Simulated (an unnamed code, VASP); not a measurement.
# How long does r²SCAN take for W15GeSe32?

The system is a slab of composition W15GeSe32. A run at the r²SCAN level (48 atoms, 1×1×1 k mesh) took 58 min in VASP, with 1 MPI rank on an Intel Xeon (Emerald Rapids).

Cell: 48 atoms, edges of 13.081, 13.081 and 18.000 Å, angles of 90°, 90° and 120°. Single points with forces and stress, computed with VASP 6.6.1. Settings: a 1×1×1 k mesh; no spin polarisation.

| Method | Basis | Largest force (eV/Å) | Wall time | Hardware |
| --- | --- | --- | --- | --- |
| PBEsol | PAW (Ge_d, Se, W_sv), 410 eV | 0.243 | 30 min | 1 MPI rank, Intel Xeon |
| r²SCAN | PAW (Ge_d, Se, W_sv), 450 eV | 0.198 | 58 min | 1 MPI rank, Intel Xeon (Emerald Rapids) |

No cost ratio is given, since the runs differ in hardware and settings. The time of r²SCAN includes a first step with PBE, which took 20 min.

The cell is the same as above. Single point with forces, populations and analysis of states, run with the unnamed code. Settings: plane waves to 500 eV with PAW; a 1×1×1 k mesh; no spin polarisation. r²SCAN result: gap 0.18 eV, largest force 0.136 eV/Å.

Each step of the r²SCAN (VASP) run was launched with `mpirun -np 1 vasp_gam > vasp.out`.

Times are wall-clock times, each measured once on a host shared with other jobs, which makes it rough. Gaps lie between the cell's highest filled and lowest empty level on the k mesh. The results hold for the settings shown, and need not be converged.
